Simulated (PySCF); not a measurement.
# C6H11 at 2 levels of theory: results, times and hardware

C6H11 (SMILES [CH2]CCC(=C)C) has 17 atoms, and is taken here as neutral and with spin multiplicity 2. A run at the HSE06/def2-TZVP level (252 basis functions) needed 35 s in PySCF, on 1 thread of an AMD EPYC 9R45 (Zen 5). Every run below took under a minute.

Neighbour distances: C–C 1.32 to 1.56 Å, C–H 1.07 to 1.09 Å. Single points, run with PySCF 2.14.0 (with in-house routines). Settings: def2-TZVP (252 functions); unrestricted; density fitting. Each one ran with 1 thread of an AMD EPYC 9R45 (Zen 5).
- HSE06: 35 s; energy −234.98611 hartree, dipole 0.41 D
- M06-2X: 32 s; energy −235.13840 hartree, dipole 0.39 D

No cost ratio is given, since the runs differ in settings.

Each time is the wall time of a single run on a host shared with other jobs, which makes it rough. The results hold for the settings shown, and need not be converged.
